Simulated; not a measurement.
What PBE and r²SCAN cost for RhAuZn2

The system is a crystal of composition RhAuZn2. A relaxation of cell and atoms at the r²SCAN level (4 atoms, 14×14×14 k mesh) needed 2.6 min, on 1 thread of an Arm Neoverse V2.

Starting cell: 4 atoms, space group Fm-3m, edges of 4.376 Å, angles of 60°, 14.81 Å³ per atom. Relaxations of cell and atoms, run with an electronic-structure code. Settings: a 14×14×14 k mesh; no spin polarisation. Hardware for each run: 1 thread of an Arm Neoverse V2.

Method  Basis        Relaxed volume (Å³/atom)  Gap (eV)  Wall time
PBE     PAW, 420 eV  14.77                     none      37 s
r²SCAN  PAW, 500 eV  14.26                     none      2.6 min

No cost ratio is given, since the runs differ in settings.

The r²SCAN run was launched with:
    dft run input.yaml --threads 1 --pin off --max-ram 2560MiB --backend cpu --events-out ev --progress --plain --runs-dir out

Times are wall-clock times, each measured once on a host shared with other jobs, which makes it rough. The program was a development build of December 2026, and later builds may differ in speed. The results hold for the settings shown, and need not be converged.
